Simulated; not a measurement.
# What PBEsol and r²SCAN cost for Ca2TiTe4

The system is a crystal of composition Ca2TiTe4. A relaxation of cell and atoms at the r²SCAN+rVV10 level (7 atoms, 6×6×6 k mesh) took 1.8 min, on 4 threads of an Arm Neoverse V1.

Starting cell: 7 atoms, space group I4/mmm, edges of 8.700 Å, angles of 144.7°, 144.7° and 50.7°, 31.18 Å³ per atom. Relaxation of cell and atoms, computed with an electronic-structure code. Settings: plane waves to 500 eV with PAW; a 6×6×6 k mesh; no spin polarisation. r²SCAN+rVV10 took 1.8 min on 4 threads of an Arm Neoverse V1. Result: relaxed volume 32.06 Å³/atom, no gap.

Starting cell: 7 atoms, space group I4/mmm, edges of 7.868 Å, angles of 134.4°, 134.4° and 66.5°, 34.99 Å³ per atom. Relaxation of cell and atoms, computed with an electronic-structure code. Settings: plane waves to 420 eV with PAW; a 6×6×6 k mesh; no spin polarisation. PBEsol took 41 s on 4 threads of an Arm Neoverse V1. Result: relaxed volume 31.01 Å³/atom, no gap.

The r²SCAN+rVV10 run was launched with `dft run input.yaml --threads 4 --pin off --max-ram 4608MiB --backend cpu --events-out ev --progress --plain --runs-dir out`.

Each time is the wall time of a single run on a shared host, where other jobs can slow it. The program was a development build of December 2026, and later builds may differ in speed. Results belong to these settings; their convergence is not shown here.
